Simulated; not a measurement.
# The cost of calculations on C3H8Cl3GeN

C3H8Cl3GeN (SMILES CC[N](C)[Ge]([Cl])([Cl])[Cl]) has 16 atoms, and is taken here as neutral and with spin multiplicity 1. A run at the CCSD(T)/def2-TZVPP level (410 basis functions) finished in 17 s, on one NVIDIA H100 GPU and 4 threads of an AMD EPYC 7R13 (Zen 3).

Neighbour distances include: Ge–Cl 2.13 to 2.15 Å, Ge–N 1.80 Å, C–N 1.45 to 1.46 Å, C–C 1.52 Å. Single points, computed with an electronic-structure code. Hardware for each run: one NVIDIA H100 GPU and 4 threads of an AMD EPYC 7R13 (Zen 3).

| Method | Basis | Energy (hartree) | Correlation energy (hartree) | HOMO–LUMO gap (eV) | Dipole (D) | Wall time | Notes |
| --- | --- | --- | --- | --- | --- | --- | --- |
| LDA | def2-TZVPP (410 functions) | −3622.56639 | – | 3.46 | – | 2.0 s |  |
| revPBE-D4 | def2-TZVPP (410 functions) | −3631.31846 | – | 3.67 | – | 2.0 s |  |
| B97M-V | def2-TZVPP (410 functions) | −3630.99789 | – | 4.36 | – | 2.9 s |  |
| r²SCAN-D4 | def2-TZVPP (410 functions) | −3631.54891 | – | 4.13 | 2.84 | 2.8 s | also forces |
| BHLYP-D4 | def2-TZVPP (410 functions) | −3631.63942 | – | 8.33 | – | 2.3 s |  |
| HSE06-D4 | def2-TZVPP (410 functions) | −3630.80519 | – | 5.19 | – | 2.8 s |  |
| PBE0-D4 | def2-TZVPP (410 functions) | −3630.83856 | – | 5.96 | – | 2.4 s |  |
| PBE-QIDH | def2-TZVPP (410 functions) | −3630.22954 | – | – | – | 2.8 s | 28 frozen orbitals |
| MP2 | def2-QZVPP (767 functions) | −3628.83596 | −1.91849 | – | – | 6.0 s | 28 frozen orbitals |
| RPA@PBE | def2-TZVPP (410 functions) | −3629.22492 | −2.50232 | – | – | 4.6 s | 28 frozen orbitals |
| CCSD(T) | def2-TZVPP (410 functions) | −3628.52269 | −1.69300 | – | – | 17 s | 28 frozen orbitals |

No ratio to LDA/def2-TZVPP is drawn for the higher levels, because of different settings or a GPU on a shared host.

The CCSD(T)/def2-TZVPP run was launched with `dft run in.yaml --threads 4 --pin off --events-out ev --progress --plain --max-ram 41984MiB --backend cuda --devices 0, --max-vram 37GiB`.

Times are wall-clock times, each measured once on a shared host, where other jobs can slow it. Other jobs may have used the GPU too. The times of the program are those of a development build of December 2026. Unless noted, its times include a search for a lower state from other starts. Results belong to these settings; their convergence is not shown here.
